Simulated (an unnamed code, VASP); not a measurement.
RuSbS: results and run times by method

The system is a crystal of composition RuSbS. A relaxation of cell and atoms at the r²SCAN+rVV10 level (6 atoms, 8×6×4 k mesh) needed 3.4 h in VASP, with 1 MPI rank on an AMD EPYC (Zen 5).

Starting cell: 6 atoms, space group Pmmn, edges of 3.134, 4.903 and 7.471 Å, angles of 90°, 19.13 Å³ per atom. Relaxation of cell and atoms, run with VASP 6.6.1. Settings: plane waves to 550 eV with PAW (Ru_pv, S, Sb); an 8×6×4 k mesh; no spin polarisation. r²SCAN+rVV10 took 3.4 h with 1 MPI rank on an AMD EPYC (Zen 5). Result: relaxed volume 19.93 Å³/atom, no gap.

The time of r²SCAN+rVV10 includes a first relaxation with PBE, which took 43 min.

Starting cell: 6 atoms, space group Pmmn, edges of 3.385, 3.899 and 8.540 Å, angles of 90°, 18.79 Å³ per atom. Relaxation of cell and atoms, computed with the unnamed code. Settings: plane waves to 420 eV with PAW; a 6×6×4 k mesh; no spin polarisation. PBEsol result: relaxed volume 19.13 Å³/atom, no gap.

Each step of the r²SCAN+rVV10 run was launched with:
    mpirun -np 1 vasp_std > vasp.out

Each time is the wall time of a single run on a shared host, where other jobs can slow it. Results belong to these settings; their convergence is not shown here.
